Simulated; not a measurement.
# AlSi2NH8O2: results and run times by method

AlSi2NH8O2 (SMILES N[SiH2][O][AlH][O][SiH3]) has 14 atoms, and is taken here as neutral and with spin multiplicity 1. A run at the CCSD(T)/def2-SVP level (136 basis functions) took 34 s, on 2 threads of an Arm Neoverse V1. Every run below took under a minute.

Neighbour distances include: Si–O 1.65 to 1.66 Å, Al–O 1.69 Å, Si–N 1.72 Å, Si–H 1.49 to 1.50 Å. Single points, computed with an electronic-structure code. Each run used 2 threads of an Arm Neoverse V1.
- MP2 (def2-TZVPP, 331 functions; 18 frozen orbitals): 15 s; energy −1030.00785 hartree, correlation energy −1.00718 hartree
- CCSD(T) (def2-SVP, 136 functions; 18 frozen orbitals): 34 s; energy −1029.30668 hartree, correlation energy −0.86990 hartree

No ratio is drawn from the two times, since the runs differ in settings.

Another geometry was used too. Neighbour distances include: Si–O 1.63 to 1.64 Å, Al–O 1.67 Å, Si–N 1.72 Å, Si–H 1.46 to 1.47 Å. Single point, computed with an electronic-structure code. Settings: def2-SVP (136 functions); no search from other starts. r²SCAN-D4 took 4.2 s on 2 threads of an Arm Neoverse V1. Result: energy −1031.02584 hartree, HOMO–LUMO gap 5.56 eV.

The CCSD(T)/def2-SVP run was launched with `dft run input.yaml --threads 2 --pin off --max-ram 6090MiB --events-out events.jsonl --progress --plain --runs-dir runs`.

Times are wall-clock times, each measured once on a shared host, where other jobs can slow it. The times of the program are those of a development build of December 2026. Unless noted, its times include a search for a lower state from other starts. The results hold for the settings shown, and need not be converged.
